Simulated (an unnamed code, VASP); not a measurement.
# SrC2: results and run times by method

The system is a crystal of composition SrC2. A relaxation of cell and atoms at the r²SCAN+rVV10 level (6 atoms, 6×6×4 k mesh) took 39 s in the unnamed code, on 2 threads of an AMD EPYC 7R13 (Zen 3).

Starting cell: 6 atoms, space group P4_2/mnm, edges of 4.630, 4.630 and 5.592 Å, angles of 90°, 19.98 Å³ per atom. Relaxation of cell and atoms, run with the unnamed code. Further output: fields on a grid. Settings: plane waves to 500 eV with PAW; a 6×6×4 k mesh; no spin polarisation. r²SCAN+rVV10 took 39 s on 2 threads of an AMD EPYC 7R13 (Zen 3). Result: relaxed volume 20.30 Å³/atom, gap 2.25 eV.

The cell is the same as at the start above. Single point with forces and stress, computed with VASP 6.6.1. Settings: plane waves to 600 eV with PAW (C, Sr_sv); a 4×4×6 k mesh; no spin polarisation; PBEsol, with 1 MPI rank on an AMD EPYC (Zen 5). Result: gap 1.76 eV, pressure 0.3 GPa, largest force 0.120 eV/Å.

The r²SCAN+rVV10 run was launched with `dft run input.yaml --threads 2 --pin off --max-ram 20275MiB --backend cpu --events-out ev --progress --plain --runs-dir out`.

Each time is the wall time of a single run on a shared host, where other jobs can slow it. The times of the unnamed code are those of a development build of December 2026. Gaps are read on the k mesh, which can miss the band edges. Results belong to these settings; their convergence is not shown here.
